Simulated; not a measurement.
# What PBE and CAM-B3LYP cost for C2H6BFOS

C2H6BFOS (SMILES BC(O)(F)SC) has 12 atoms, and is taken here as neutral and with spin multiplicity 1. A geometry optimisation at the CAM-B3LYP-D4/cc-pVDZ level (118 basis functions) finished in 2.4 min, on 2 threads of an Arm Neoverse V2. Every run below took under five minutes.

Neighbour distances at the start include: C–S 1.84 to 1.85 Å, C–F 1.37 Å, C–O 1.40 Å, B–C 1.60 Å. Geometry optimisations, run with an electronic-structure code.

| Method | Basis | Energy (hartree) | Dipole (D) | Wall time | Hardware |
| --- | --- | --- | --- | --- | --- |
| PBE-D4 | def2-SVP (118 functions) | −677.11289 | 7.55 | 64 s | 4 threads, Arm Neoverse V1 |
| CAM-B3LYP-D4 | cc-pVDZ (118 functions) | −677.80827 | 3.00 | 2.4 min | 2 threads, Arm Neoverse V2 |

No cost ratio is given, since the runs differ in hardware and settings.

The CAM-B3LYP-D4/cc-pVDZ run was launched with `dft run input.yaml --threads 2 --pin off --max-ram 3072MiB --backend cpu --events-out ev --progress --plain --runs-dir out`.

Each time is the wall time of a single run on a host shared with other jobs, which makes it rough. The program was a development build of December 2026, and later builds may differ in speed. Unless noted, its times include a search for a lower state from other starts. Results belong to these settings; their convergence is not shown here.
